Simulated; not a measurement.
# The cost of calculations on BSiH6O2Cl

BSiH6O2Cl has 11 atoms, and is taken here as neutral and with spin multiplicity 1. A geometry optimisation at the PBE0/def2-SVP level (108 basis functions) took 66 s, on 2 threads of an AMD EPYC 7R43 (Zen 3). Every run below took under five minutes.

Neighbour distances at the start include: B–Cl 1.76 Å, Si–O 1.68 Å, B–O 1.38 Å, Si–H 1.49 to 1.50 Å. No bond of normal length joins BH2OCl and SiH4O, which come within 2.21 Å. Geometry optimisation, computed with an electronic-structure code. Settings: def2-SVP (108 functions). PBE0 took 66 s on 2 threads of an AMD EPYC 7R43 (Zen 3). Result: energy −927.86827 hartree, dipole 2.46 D.

Neighbour distances at the start include: B–Cl 1.78 Å, Si–O 1.70 Å, B–O 1.35 Å, Si–H 1.50 to 1.51 Å. No bond of normal length joins BH2OCl and SiH4O, which come within 1.87 Å. Geometry optimisation, run with an electronic-structure code. Settings: def2-SVP (108 functions). PBE-D4 took 43 s on 2 threads of an Arm Neoverse V1. Result: energy −927.79501 hartree, dipole 2.84 D.

The PBE0 run was launched with `dft run input.yaml --threads 2 --pin off --max-ram 3072MiB --backend cpu --events-out ev --progress --plain --runs-dir out`.

Each time is the wall time of a single run on a shared host, where other jobs can slow it. The program was a development build of December 2026, and later builds may differ in speed. Unless noted, its times include a search for a lower state from other starts. The results hold for the settings shown, and need not be converged.
